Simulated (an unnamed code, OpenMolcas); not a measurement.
# What HF cost for SiH2Br2

SiH2Br2 has 5 atoms, and is taken here with a charge of −1 and with spin multiplicity 2.

Neighbour distances: Si–Br 2.21 Å, Si–H 1.48 Å. Single points, computed with the unnamed code. Settings: cc-pVDZ (82 functions); unrestricted. Each one ran with 1 thread of an Arm Neoverse V2.
- HF (density fitting): 9.3 s; energy −5434.86788 hartree
- MP2 (23 frozen orbitals): 14 s; energy −5435.23540 hartree, correlation energy −0.36740 hartree
- CCSD (23 frozen orbitals): 17 s; energy −5435.26685 hartree, correlation energy −0.39886 hartree
- CCSD(T) (23 frozen orbitals): 20 s; energy −5435.27568 hartree, correlation energy −0.40769 hartree

No ratio to HF is drawn for MP2, CCSD or CCSD(T), since the runs differ in settings. MP2 gives 90 % of the correlation energy of CCSD(T).

Another geometry was used too. Neighbour distances: Si–Br 2.21 Å, Si–H 1.45 Å. Single point with forces, computed with OpenMolcas 26.06. Settings: aug-cc-pVTZ (214 functions); unrestricted; RICD fitting. MN15 result: energy −5439.71780 hartree.

The highest filled level lies above zero in at least one run, where the extra charge is then held only by the finite basis.

The MN15/aug-cc-pVTZ run was launched with `pymolcas job.input > job.log`.

Each time is the wall time of a single run on a host shared with other jobs, which makes it rough. The unnamed code was a development build of December 2026, and later builds may differ in speed. Unless noted, its times include a search for a lower state from other starts. Results belong to these settings; their convergence is not shown here.
